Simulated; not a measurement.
# The cost of calculations on Ga48O73

The system is a supercell of composition Ga48O73 with a charge of +1 per cell. A run at the HSE06 level (121 atoms, 1×1×1 shifted k mesh) finished in 2.1 min, on one NVIDIA H100 GPU and 11 threads of an AMD EPYC 7R13 (Zen 3). Every run below took under five minutes.

Cell: 121 atoms, edges of 12.277, 9.142 and 11.621 Å, angles of 90°, 103.7° and 90°, 10.47 Å³ per atom. Single point with forces, populations and analysis of states, run with an electronic-structure code. Settings: plane waves to 420 eV with PAW; a 1×1×1 shifted k mesh; spin-polarised; symmetry off. HSE06 took 2.1 min on one NVIDIA H100 GPU and 11 threads of an AMD EPYC 7R13 (Zen 3). Result: gap 2.22 eV, largest force 0.443 eV/Å, net moment 3.00 μB.

Cell: 121 atoms, edges of 12.277, 9.142 and 11.621 Å, angles of 90°, 103.7° and 90°, 10.47 Å³ per atom. Its atoms' positions may differ from those above. Single point with forces, populations and analysis of states, run with an electronic-structure code. Settings: plane waves to 500 eV with PAW; a 1×1×1 shifted k mesh; spin-polarised; symmetry off. r²SCAN took 10 s on one NVIDIA GB200 GPU and 8 threads of an Arm Neoverse V2. Result: gap 1.44 eV, largest force 0.273 eV/Å, net moment 1.00 μB.

The HSE06 run was launched with `dft run in.yaml --threads 11 --pin off --max-ram 161500MiB --runs-dir r --events-out ev --progress --plain --backend cuda --devices 0, --max-vram 75GiB`.

Times are wall-clock times, each measured once on a host shared with other jobs, which makes it rough. Other jobs may have used the GPU too. The program was a development build of December 2026, and later builds may differ in speed. With spin, its times can include a search for a lower state. Gaps lie between the cell's highest filled and lowest empty level on the k mesh. Results belong to these settings; their convergence is not shown here.
